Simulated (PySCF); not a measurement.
# How long does r²SCAN take for CeHO2?

CeHO2 has 4 atoms, and is taken here with a charge of −1 and with spin multiplicity 1. A run at the r²SCAN level (64 basis functions) needed 6.4 s in PySCF, on 2 threads of an Intel Xeon Platinum 8259CL (Cascade Lake), building on an earlier run. Every run below took under ten seconds.

Neighbour distances: Ce–O 2.06 to 2.37 Å, O–H 0.96 Å. Single points with forces, computed with PySCF 2.14.0. Settings: Ce lcecp-0-SVP with ECP48, O def2-SVP, H def2-SVP (64 functions); density fitting; 2 f electrons in the core, outside the multiplicity; started from an earlier run. Hardware for each run: 2 threads of an Intel Xeon Platinum 8259CL (Cascade Lake).
- TPSS: 6.9 s; energy −177.65226 hartree, HOMO–LUMO gap 0.74 eV
- r²SCAN: 6.4 s; energy −177.56206 hartree, HOMO–LUMO gap 1.00 eV

No ratio is drawn from the two times, because of a start from an earlier run. The highest filled level lies above zero in at least one run, where the extra charge is then held only by the finite basis.

The r²SCAN run was launched with `OMP_NUM_THREADS=2 python run.py`.

Times are wall-clock times, each measured once on a shared host, where other jobs can slow it. Results belong to these settings; their convergence is not shown here.
